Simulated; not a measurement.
# In4P3N: results and run times by method

The system is a crystal of composition In4P3N. A run at the HSE06 level (8 atoms, 4×4×2 k mesh) finished in 65 s, on one NVIDIA H100 GPU and 2 threads of an AMD EPYC 7R13 (Zen 3). Every run below took under five minutes.

Cell: 8 atoms, space group Cm, edges of 6.958 Å, angles of 100°, 100° and 33.5°, 22.87 Å³ per atom. Single points with forces, stress and bands on a path, computed with an electronic-structure code. Settings: no spin polarisation.
- PBE (plane waves to 420 eV with PAW; 6×6×4 mesh): 27 s on 2 threads of an AMD EPYC 7R13 (Zen 3); no gap, pressure 2.1 GPa, largest force 0.057 eV/Å
- r²SCAN (plane waves to 500 eV with PAW; 6×6×4 mesh): 37 s on 2 threads of an AMD EPYC 7R13 (Zen 3); gap 0.06 eV, pressure 0.0 GPa, largest force 0.000 eV/Å
- HSE06 (plane waves to 420 eV with PAW; 4×4×2 mesh): 65 s on one NVIDIA H100 GPU and 2 threads of an AMD EPYC 7R13 (Zen 3); gap 0.04 eV, pressure −0.4 GPa, largest force 0.055 eV/Å

No ratio to PBE is drawn for r²SCAN or HSE06, since the runs differ in hardware or settings.

Starting cell: 8 atoms, space group Cm, edges of 7.020, 7.020 and 7.025 Å, angles of 100°, 100° and 33.6°, 23.53 Å³ per atom. Relaxation of cell and atoms, computed with an electronic-structure code. Settings: plane waves to 500 eV with PAW; a 6×6×4 k mesh; no spin polarisation. r²SCAN took 2.6 min on 2 threads of an AMD EPYC 7R13 (Zen 3). Result: relaxed volume 22.87 Å³/atom, gap 0.06 eV.

The r²SCAN (relaxation) run was launched with `dft run input.yaml --threads 2 --pin off --max-ram 29491MiB --backend cpu --events-out ev --progress --plain --runs-dir out`.

Times are wall-clock times, each measured once on a shared host, where other jobs can slow it. Other jobs may have used the GPU too. The times of the program are those of a development build of December 2026. Gaps are read on the k mesh, which can miss the band edges. Results belong to these settings; their convergence is not shown here.
